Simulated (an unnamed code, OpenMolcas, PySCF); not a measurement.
# Timings for MgCl: PBE, CCSD(T) and more

MgCl has 2 atoms, and is taken here with a charge of +1 and with spin multiplicity 1. A run at the CCSD(T)/def2-TZVPPD level (86 basis functions) finished in 3.9 s in the unnamed code, on 1 thread of an Arm Neoverse V2.

Neighbour distances: Mg–Cl 2.21 Å. Single points, run with the unnamed code. Each one ran with 1 thread of an Arm Neoverse V2.

| Method | Basis | Energy (hartree) | Correlation energy (hartree) | HOMO–LUMO gap (eV) | Wall time | Notes |
| --- | --- | --- | --- | --- | --- | --- |
| BLYP | def2-TZVPPD (86 functions) | −660.05764 | – | 1.73 | 2.6 s |  |
| PBE | def2-TZVPPD (86 functions) | −659.73734 | – | 1.94 | 2.4 s |  |
| r²SCAN | def2-TZVPPD (86 functions) | −659.99477 | – | 2.87 | 5.4 s |  |
| HF | def2-TZVPPD (86 functions) | −658.90879 | – | 9.29 | 0.98 s |  |
| B3LYP | def2-TZVPPD (86 functions) | −660.08254 | – | 3.31 | 3.3 s |  |
| HSE06 | def2-TZVPPD (86 functions) | −659.77916 | – | 3.17 | 3.0 s |  |
| PBE0 | def2-TZVPPD (86 functions) | −659.79203 | – | 3.94 | 2.7 s |  |
| PBE-QIDH | def2-TZVPPD (86 functions) | −659.67637 | – | – | 5.1 s | 6 frozen orbitals |
| MP2 | def2-TZVPPD (86 functions) | −659.27453 | −0.36574 | – | 1.1 s | 6 frozen orbitals |
| RPA@PBE | def2-TZVPPD (86 functions) | −659.46900 | −0.58002 | – | 4.2 s | 6 frozen orbitals |
| CCSD(T) | def2-TZVPPD (86 functions) | −659.30665 | −0.39785 | – | 3.9 s | 6 frozen orbitals |
| CCSDT | STO-3G (18 functions) | −651.64149 | −0.03631 | – | 0.30 s | 6 frozen orbitals |
| CCSDT(Q) | STO-3G (18 functions) | −651.64154 | −0.03636 | – | 0.52 s | 6 frozen orbitals |
| CCSDTQ | STO-3G (18 functions) | −651.64151 | −0.03633 | – | 7.8 s | 6 frozen orbitals |
| full CI | STO-3G (18 functions) | −651.64151 | – | – | 0.76 s | 6 frozen orbitals |

At the same numerical settings on the same kind of machine, PBE-QIDH/def2-TZVPPD took about 2.1 times as long as PBE/def2-TZVPPD, MP2/def2-TZVPPD about 0.46 times and RPA@PBE/def2-TZVPPD about 1.8 times. A ratio under one can come from fewer iterations or a quieter host. No ratio to PBE/def2-TZVPPD is drawn for some of the others, since the runs differ in settings. MP2/def2-TZVPPD gives 92 % of the correlation energy of CCSD(T)/def2-TZVPPD.

The geometry is the same as above. Single points, computed with PySCF 2.14.0. Settings: STO-3G (18 functions). Hardware for each run: 1 thread of an Arm Neoverse V2.

| Method | Energy (hartree) | Correlation energy (hartree) | HOMO–LUMO gap (eV) | Notes |
| --- | --- | --- | --- | --- |
| PBE | −652.27894 | – | 1.87 |  |
| r²SCAN | −652.58315 | – | 2.70 |  |
| PBE0 | −652.38349 | – | 4.18 |  |
| B2PLYP | −652.35283 | – | – | 6 frozen orbitals |
| MP2 | −651.63557 | −0.03039 | – | 6 frozen orbitals |
| CISD | −651.63952 | −0.03434 | – | 6 frozen orbitals |
| CCSD(T) | −651.64142 | −0.03624 | – | 6 frozen orbitals |
| CCSDT(Q) | −651.64154 | −0.03636 | – | 6 frozen orbitals |

No ratio to PBE is drawn for the higher levels, because of a very short run. CCSDT(Q) lies 0.12 millihartree below CCSD(T).

The geometry is the same as above. Single points, computed with OpenMolcas 26.06. Settings: STO-3G (18 functions). Each one ran with 1 thread of an Arm Neoverse V1.

| Method | Energy (hartree) | Correlation energy (hartree) | HOMO–LUMO gap (eV) | Notes |
| --- | --- | --- | --- | --- |
| PBE | −652.27894 | – | 1.87 |  |
| r²SCAN | −652.58322 | – | 2.70 |  |
| HF | −651.60518 | – | 11.02 |  |
| PBE0 | −652.38349 | – | 4.18 |  |
| B2PLYP | −652.35283 | – | – | 6 frozen orbitals |
| MP2 | −651.63557 | −0.03039 | – | 6 frozen orbitals |
| CISD | −651.63952 | −0.03434 | – | 6 frozen orbitals |

Another geometry was used too. Neighbour distances: Mg–Cl 2.11 Å. Single points, computed with the unnamed code. Each one ran with 1 thread of an AMD EPYC.

| Method | Basis | Energy (hartree) | HOMO–LUMO gap (eV) | Wall time | Notes |
| --- | --- | --- | --- | --- | --- |
| PBE | cc-pVDZ (36 functions) | −659.72426 | 2.28 | 1.5 s |  |
| SC-NEVPT2(6,7) | 6-31G (26 functions) | −660.42060 | – | 14 s | frozen core; scalar-relativistic; also forces |

No ratio is drawn from the two times, since the runs differ in settings.

The CCSD(T)/def2-TZVPPD run was launched with `dft run job.yaml --threads 1 --pin off --max-ram 2610MiB --events-out events.jsonl --progress --plain --runs-dir runs`.

Times are wall-clock times, each measured once on a shared host, where other jobs can slow it. The times of the unnamed code are those of a development build of December 2026. Unless noted, its times include a search for a lower state from other starts. Results belong to these settings; their convergence is not shown here.
